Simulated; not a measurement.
# What r²SCAN and CCSD(T) cost for C5H6OS

C5H6OS (SMILES C#CC(=S)C(C)O) has 13 atoms, and is taken here as neutral and with spin multiplicity 1. A run at the CCSD(T)/def2-SVP level (132 basis functions) took 81 s, on 2 threads of an AMD EPYC (Zen 3). Every run below took under five minutes.

Neighbour distances include: C–S 1.64 Å, C–O 1.38 Å, C–C 1.22 to 1.53 Å, O–H 0.98 Å. Single points, computed with an electronic-structure code. Each run used 2 threads of an AMD EPYC (Zen 3).
- MP2 (def2-TZVPP, 312 functions; 11 frozen orbitals): 37 s; energy −666.46055 hartree, correlation energy −1.21522 hartree
- CCSD(T) (def2-SVP, 132 functions; 11 frozen orbitals): 81 s; energy −665.87122 hartree, correlation energy −1.07081 hartree

No cost ratio is given, since the runs differ in settings.

Another geometry was used too. Neighbour distances include: C–S 1.63 Å, C–O 1.41 Å, C–C 1.21 to 1.53 Å, O–H 0.96 Å. Single point, computed with an electronic-structure code. Settings: def2-SVP (132 functions); no search from other starts. r²SCAN-D4 took 7.2 s on 2 threads of an AMD EPYC (Zen 3). Result: energy −666.95463 hartree, HOMO–LUMO gap 1.93 eV.

The CCSD(T)/def2-SVP run was launched with `dft run input.yaml --threads 2 --pin off --max-ram 5220MiB --events-out events.jsonl --progress --plain --runs-dir runs`.

Times are wall-clock times, each measured once on a shared host, where other jobs can slow it. The times of the program are those of a development build of December 2026. Unless noted, its times include a search for a lower state from other starts. Results belong to these settings; their convergence is not shown here.
